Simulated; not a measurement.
How long does r²SCAN take for C2H10AlGeN?

C2H10AlGeN has 15 atoms, and is taken here as neutral and with spin multiplicity 1. A run at the r²SCAN-D4/def2-SVP level (142 basis functions) took 3.6 s, on 2 threads of an Arm Neoverse V1. Every run below took under ten seconds.

Neighbour distances include: Ge–C 1.97 Å, Al–N 2.01 Å, Al–C 1.98 to 2.00 Å, C–N 1.53 Å. Single points, computed with an electronic-structure code. Hardware for each run: 2 threads of an Arm Neoverse V1.

Method     Basis                     Energy (hartree)  HOMO–LUMO gap (eV)  Wall time  Notes
r²SCAN-D4  def2-SVP (142 functions)  −2455.84345       5.88                3.6 s      no search from other starts
HF         STO-3G (52 functions)     −2425.17044       –                   0.34 s

No cost ratio is given, since the runs differ in settings.

The r²SCAN-D4/def2-SVP run was launched with:
    dft run input.yaml --threads 2 --pin off --max-ram 5220MiB --events-out events.jsonl --progress --plain --runs-dir runs

Each time is the wall time of a single run on a host shared with other jobs, which makes it rough. The program was a development build of December 2026, and later builds may differ in speed. Unless noted, its times include a search for a lower state from other starts. Results belong to these settings; their convergence is not shown here.
